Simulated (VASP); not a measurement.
# SiS3 at 2 levels of theory: results, times and hardware

The system is a crystal of composition SiS3. A run at the r²SCAN level (8 atoms, 7×7×7 k mesh) finished in 3.8 min in VASP, with 1 MPI rank on an AMD EPYC (Zen 5).

Cell: 8 atoms, space group Pm-3n, edges of 5.037 Å, angles of 90°, 15.98 Å³ per atom. Single point, computed with VASP 6.6.1. Settings: plane waves to 500 eV with PAW (S, Si); a 4×4×4 k mesh; no spin polarisation. PBE took 20 s with 1 MPI rank on an Intel Xeon 6975P-C (Granite Rapids). Result: no gap, pressure −0.5 GPa.

A busy host probably lengthened the run of PBE.

Another cell: 8 atoms, space group Pm-3n, edges of 5.324 Å, angles of 90°, 18.86 Å³ per atom. Single point with fields on a grid, computed with VASP 6.6.1. Settings: plane waves to 550 eV with PAW (S, Si); a 7×7×7 k mesh; no spin polarisation. r²SCAN took 3.8 min with 1 MPI rank on an AMD EPYC (Zen 5). Result: no gap, pressure −7.9 GPa.

The time of r²SCAN includes a first step with PBE, which took 54 s.

Each step of the r²SCAN run was launched with `mpirun -np 1 vasp_std > vasp.out`.

Each time is the wall time of a single run on a host shared with other jobs, which makes it rough. Results belong to these settings; their convergence is not shown here.
